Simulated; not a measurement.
# What PBEsol and HSE06 cost for Ge9Si7

The system is a periodic cell of composition Ge9Si7. A run at the HSE06 level (64 atoms, 1×1×1 k mesh) needed 33 s, on one NVIDIA GB300 GPU and 8 threads of an Arm Neoverse V2.

Cell: 64 atoms, space group P1, edges of 11.116 Å, angles of 90°, 21.46 Å³ per atom. Single point with forces, populations and analysis of states, computed with an electronic-structure code. Settings: plane waves to 420 eV with PAW; a 1×1×1 k mesh; no spin polarisation. HSE06 took 33 s on one NVIDIA GB300 GPU and 8 threads of an Arm Neoverse V2. Result: gap 1.11 eV, largest force 0.109 eV/Å.

Starting cell: 64 atoms, space group P1, edges of 11.138 Å, angles of 90°, 21.59 Å³ per atom. Relaxation of the atoms and part of the cell, computed with an electronic-structure code. Further output: populations. Settings: plane waves to 420 eV with PAW; a 1×1×1 shifted k mesh; no spin polarisation; symmetry off. PBEsol took 7.3 s on one NVIDIA GB300 GPU and 8 threads of an Arm Neoverse V2. Result: relaxed volume 21.46 Å³/atom, gap 1.00 eV.

The HSE06 run was launched with `dft run in.yaml --threads 8 --pin off --max-ram 76000MiB --runs-dir r --events-out ev --progress --plain --backend cuda --devices 0,`.

Times are wall-clock times, each measured once on a shared host, where other jobs can slow it. Other jobs may have used the GPU too. The program was a development build of December 2026, and later builds may differ in speed. Gaps are read on the k mesh, which can miss the band edges. Results belong to these settings; their convergence is not shown here.
